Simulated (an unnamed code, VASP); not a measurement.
# MnRu14: PBE and r²SCAN

The system is a slab of composition MnRu14. A relaxation of the atoms at the r²SCAN level (15 atoms, 9×9×1 k mesh) finished in 10 min in the unnamed code, on 4 threads of an Intel Xeon at 2.5 GHz (Skylake/Cascade Lake).

Starting cell: 15 atoms, edges of 4.682, 4.682 and 20.541 Å, angles of 90°, 90° and 120°. Relaxation of the atoms, run with the unnamed code. Further output: populations and fields on a grid. Settings: plane waves to 500 eV with PAW (an earlier set); a 9×9×1 k mesh; spin-polarised. r²SCAN took 10 min on 4 threads of an Intel Xeon at 2.5 GHz (Skylake/Cascade Lake). Result: no gap, net moment 3.67 μB.

Another structure of this composition: 15 atoms, edges of 4.711, 4.711 and 20.594 Å, angles of 90°, 90° and 120°. Single point with forces, stress, populations and fields on a grid, run with VASP 6.6.1. Settings: plane waves to 400 eV with PAW (Mn_pv, Ru_pv); a 9×9×1 k mesh; spin-polarised; PBE. Result: no gap, largest force 0.015 eV/Å, net moment 0.92 μB.

The r²SCAN run was launched with `dft run input.yaml --threads 4 --pin off --max-ram 12288MiB --backend cpu --events-out ev --progress --plain --runs-dir out`.

Times are wall-clock times, each measured once on a shared host, where other jobs can slow it. The unnamed code was a development build of December 2026, and later builds may differ in speed. With spin, its times can include a search for a lower state. Some runs may not have reached the lowest state. Results belong to these settings; their convergence is not shown here.
